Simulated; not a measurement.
Timings for CH4ISi: PBE, CCSD(T) and more

CH4ISi has 7 atoms, and is taken here with a charge of +1 and with spin multiplicity 1. A run at the CCSD(T)/def2-TZVPP level (179 basis functions) took 56 s, on 2 threads of an Arm Neoverse V2.

Neighbour distances: C–I 1.96 Å, Si–C 1.90 Å, Si–H 1.47 to 1.48 Å, C–H 1.09 Å. Single points, computed with an electronic-structure code. Settings: def2-TZVPP (179 functions); core potential. Each run used 2 threads of an Arm Neoverse V2.

Method     Energy (hartree)  Correlation energy (hartree)  HOMO–LUMO gap (eV)  Wall time  Notes
PBE-D4     −627.16427        –                             –                   1.8 s
r²SCAN-D4  −627.43971        –                             –                   3.3 s
B3LYP-D4   −627.50589        –                             –                   2.2 s
PBE0-D4    −627.21665        –                             3.62                2.3 s
ωB97M-V    −627.30497        –                             –                   7.5 s
CCSD(T)    −626.27334        −0.79742                      –                   56 s       10 frozen orbitals

With matching settings and hardware, r²SCAN-D4 took about 1.8 times as long as PBE-D4, ωB97M-V about 4.2 times and CCSD(T) about 31 times.

The CCSD(T) run was launched with:
    dft run in.yaml --threads 2 --pin off --events-out ev --progress --plain --max-ram 4352MiB

Each time is the wall time of a single run on a host shared with other jobs, which makes it rough. The times of the program are those of a development build of December 2026. Unless noted, its times include a search for a lower state from other starts. The results hold for the settings shown, and need not be converged.
